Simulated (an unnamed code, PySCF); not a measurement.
# C3HF3N2S at 3 levels of theory: results, times and hardware

C3HF3N2S (SMILES FC(F)(F)c1cnns1) has 10 atoms, and is taken here as neutral and with spin multiplicity 1.

Neighbour distances include: N–S 1.65 Å, C–S 1.72 Å, C–F 1.34 Å, N–N 1.26 Å. Single points, run with the unnamed code. Each one ran with 4 threads of an Intel Xeon 6975P-C (Granite Rapids).

| Method | Basis | Energy (hartree) | Wall time | Notes |
| --- | --- | --- | --- | --- |
| r²SCAN-D4 | def2-SVP (135 functions) | −921.31322 | 0.82 s | no search from other starts |
| HF | STO-3G (50 functions) | −907.51974 | 0.14 s |  |

No ratio is drawn from the two times, since the runs differ in settings.

Another geometry was used too. Neighbour distances include: N–S 1.69 Å, C–S 1.72 Å, C–F 1.26 to 1.35 Å, N–N 1.27 Å. TDDFT calculation with polarisability, run with PySCF 2.14.0 (with in-house routines). Settings: def2-SVPD (204 functions); density fitting; PBE0 (5 singlets and 2 triplets). Result: lowest singlet excitation 3.73 eV, HOMO–LUMO gap 5.46 eV.

The r²SCAN-D4/def2-SVP run was launched with `dft run input.yaml --threads 4 --pin off --max-ram 7830MiB --events-out events.jsonl --progress --plain --runs-dir runs`.

Each time is the wall time of a single run on a shared host, where other jobs can slow it. The times of the unnamed code are those of a development build of December 2026. Unless noted, its times include a search for a lower state from other starts. The results hold for the settings shown, and need not be converged.
